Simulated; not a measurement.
How long does HSE06 take for ZnSi71N96?

The system is a supercell of composition ZnSi71N96 with a charge of −2 per cell. A run at the HSE06 level (168 atoms, 1×1×1 shifted k mesh) finished in 1.7 min, on one NVIDIA GB300 GPU and 8 threads of an Arm Neoverse V2. Every run below took under five minutes.

Cell: 168 atoms, edges of 15.249, 15.249 and 8.731 Å, angles of 90°, 90° and 120°, 10.47 Å³ per atom. Single point with forces, populations and analysis of states, run with an electronic-structure code. Settings: plane waves to 420 eV with PAW; a 1×1×1 shifted k mesh; no spin polarisation; symmetry off. HSE06 took 1.7 min on one NVIDIA GB300 GPU and 8 threads of an Arm Neoverse V2. Result: gap 5.54 eV, largest force 0.468 eV/Å.

Starting cell: 168 atoms, edges of 15.249, 15.249 and 8.731 Å, angles of 90°, 90° and 120°, 10.47 Å³ per atom. Its atoms' positions may differ from those above. Relaxation of the atoms, run with an electronic-structure code. Further output: populations. Settings: plane waves to 420 eV with PAW; a 1×1×1 shifted k mesh; no spin polarisation; symmetry off. PBEsol took 25 s on one NVIDIA GB300 GPU and 8 threads of an Arm Neoverse V2. Result: gap 4.03 eV.

The HSE06 run was launched with:
    dft run in.yaml --threads 8 --pin off --max-ram 118750MiB --runs-dir r --events-out ev --progress --plain --backend cuda --devices 0,

Each time is the wall time of a single run on a shared host, where other jobs can slow it. Other jobs may have used the GPU too. The times of the program are those of a development build of December 2026. Gaps lie between the cell's highest filled and lowest empty level on the k mesh. The 1×1×1 mesh is coarse, and a denser one would cost more. The results hold for the settings shown, and need not be converged.
